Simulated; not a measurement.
# The cost of calculations on In32BiO47

The system is a supercell of composition In32BiO47. A run at the r²SCAN level (80 atoms, 1×1×1 shifted k mesh) needed 6.1 s, on one NVIDIA GB200 GPU and 8 threads of an Arm Neoverse V2. Every run below took under a minute.

Cell: 80 atoms, edges of 10.161 Å, angles of 90°, 13.12 Å³ per atom. Single point with forces, populations and analysis of states, computed with an electronic-structure code. Settings: plane waves to 500 eV with PAW; a 1×1×1 shifted k mesh; spin-polarised; symmetry off. r²SCAN took 6.1 s on one NVIDIA GB200 GPU and 8 threads of an Arm Neoverse V2. Result: gap 0.05 eV, largest force 0.140 eV/Å, net moment 0.85 μB.

Starting cell: 80 atoms, edges of 10.161 Å, angles of 90°, 13.12 Å³ per atom. Its atoms' positions may differ from those above. Relaxation of the atoms, run with an electronic-structure code. Further output: populations. Settings: plane waves to 420 eV with PAW; a 1×1×1 shifted k mesh; spin-polarised; symmetry off. PBEsol took 18 s on one NVIDIA GB200 GPU and 8 threads of an Arm Neoverse V2. Result: no gap.

The r²SCAN run was launched with `dft run in.yaml --threads 8 --pin off --max-ram 118750MiB --runs-dir r --events-out ev --progress --plain --backend cuda --devices 0, --max-vram 170GiB`.

Times are wall-clock times, each measured once on a host shared with other jobs, which makes it rough. Other jobs may have used the GPU too. The times of the program are those of a development build of December 2026. With spin, its times can include a search for a lower state. Gaps lie between the cell's highest filled and lowest empty level on the k mesh. The 1×1×1 mesh is coarse, and a denser one would cost more. Some runs may not have reached the lowest state. The results hold for the settings shown, and need not be converged.
